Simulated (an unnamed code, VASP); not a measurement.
# ZrB26N27: results and run times by method

The system is a supercell of composition ZrB26N27 with a charge of +1 per cell. A run at the HSE06 level (54 atoms, 1×1×1 shifted k mesh) took 9.4 s in the unnamed code, on one NVIDIA H100 GPU and 4 threads of an AMD EPYC 7R13 (Zen 3).

Cell: 54 atoms, edges of 7.649 Å, angles of 60°, 5.86 Å³ per atom. Single points with forces, populations and analysis of states, computed with the unnamed code. Settings: a 1×1×1 shifted k mesh; no spin polarisation; symmetry off. Each run used one NVIDIA H100 GPU and 4 threads of an AMD EPYC 7R13 (Zen 3).

| Method | Basis | Gap (eV) | Largest force (eV/Å) | Wall time |
| --- | --- | --- | --- | --- |
| r²SCAN | PAW, 500 eV | 4.96 | 0.238 | 4.3 s |
| HSE06 | PAW, 420 eV | 6.02 | 0.372 | 9.4 s |

No ratio is drawn from the two times, since the runs differ in settings.

The cell is the same as above. Single point with forces, stress and fields on a grid, run with VASP 6.6.1. Settings: plane waves to 520 eV with PAW (B, N, Zr_sv); a 1×1×1 shifted k mesh; no spin polarisation; symmetry off. PBEsol result: largest force 1.364 eV/Å.

The forces show that the atoms are well away from equilibrium.

The HSE06 run was launched with `dft run in.yaml --threads 4 --pin off --max-ram 42750MiB --runs-dir r --events-out ev --progress --plain --backend cuda --devices 0, --max-vram 37GiB`.

Each time is the wall time of a single run on a host shared with other jobs, which makes it rough. Other jobs may have used the GPU too. The unnamed code was a development build of December 2026, and later builds may differ in speed. Gaps lie between the cell's highest filled and lowest empty level on the k mesh. The 1×1×1 mesh is coarse, and a denser one would cost more. Results belong to these settings; their convergence is not shown here.
